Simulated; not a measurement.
# The cost of calculations on Si2HOF3

Si2HOF3 (SMILES F[Si]O[SiH](F)F) has 7 atoms, and is taken here as neutral and with spin multiplicity 1. A run at the MP2/def2-TZVPP level (222 basis functions) finished in 8.7 s, on 1 thread of an Intel Xeon at 2.7 GHz. Every run below took under a minute.

Neighbour distances: Si–F 1.61 to 1.64 Å, Si–O 1.64 to 1.67 Å, Si–H 1.47 Å. Single points, run with an electronic-structure code. Each one ran with 1 thread of an Intel Xeon at 2.7 GHz.
- PBE0 (def2-TZVPD, 255 functions; also forces): 15 s; energy −954.19488 hartree, HOMO–LUMO gap 6.06 eV, dipole 1.07 D
- MP2 (def2-TZVPP, 222 functions; 14 frozen orbitals): 8.7 s; energy −953.29854 hartree, correlation energy −1.18853 hartree
- CCSD(T) (def2-SVP, 97 functions; 14 frozen orbitals): 12 s; energy −952.34027 hartree, correlation energy −0.94172 hartree

No ratio to PBE0/def2-TZVPD is drawn for MP2/def2-TZVPP or CCSD(T)/def2-SVP, since the runs differ in settings.

Another geometry was used too. Neighbour distances: Si–F 1.59 to 1.63 Å, Si–O 1.60 to 1.62 Å, Si–H 1.43 Å. Single point, computed with an electronic-structure code. Settings: def2-SVP (97 functions); no search from other starts. r²SCAN-D4 took 2.4 s on 1 thread of an Intel Xeon at 2.7 GHz. Result: energy −953.88769 hartree, HOMO–LUMO gap 4.43 eV.

The MP2/def2-TZVPP run was launched with `dft run input.yaml --threads 1 --pin off --max-ram 2610MiB --events-out events.jsonl --progress --plain --runs-dir runs`.

Each time is the wall time of a single run on a shared host, where other jobs can slow it. The times of the program are those of a development build of December 2026. Unless noted, its times include a search for a lower state from other starts. The results hold for the settings shown, and need not be converged.
